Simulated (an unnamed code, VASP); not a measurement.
# Cd2P3Cl at 2 levels of theory: results, times and hardware

The system is a crystal of composition Cd2P3Cl. A relaxation of cell and atoms at the r²SCAN+rVV10 level (6 atoms, 12×12×2 k mesh) needed 66 min in VASP, with 1 MPI rank on an Intel Xeon.

Starting cell: 6 atoms, space group P-3m1, edges of 3.644, 3.644 and 9.790 Å, angles of 90°, 90° and 120°, 18.76 Å³ per atom. Relaxation of cell and atoms, computed with VASP 6.6.1. Settings: plane waves to 550 eV with PAW (Cd, Cl, P); a 12×12×2 k mesh; no spin polarisation. r²SCAN+rVV10 took 66 min with 1 MPI rank on an Intel Xeon. Result: relaxed volume 19.23 Å³/atom, no gap.

The time of r²SCAN+rVV10 includes a first relaxation with PBE, which took 9.2 min.

Starting cell: 6 atoms, space group P-3m1, edges of 4.541, 4.541 and 7.609 Å, angles of 90°, 90° and 120°, 22.65 Å³ per atom. Relaxation of cell and atoms, computed with the unnamed code. Further output: fields on a grid. Settings: plane waves to 420 eV with PAW; a 6×6×4 k mesh; no spin polarisation; PBEsol. Result: relaxed volume 18.77 Å³/atom, no gap.

Each step of the r²SCAN+rVV10 run was launched with `mpirun -np 1 vasp_std > vasp.out`.

Times are wall-clock times, each measured once on a shared host, where other jobs can slow it. The results hold for the settings shown, and need not be converged.
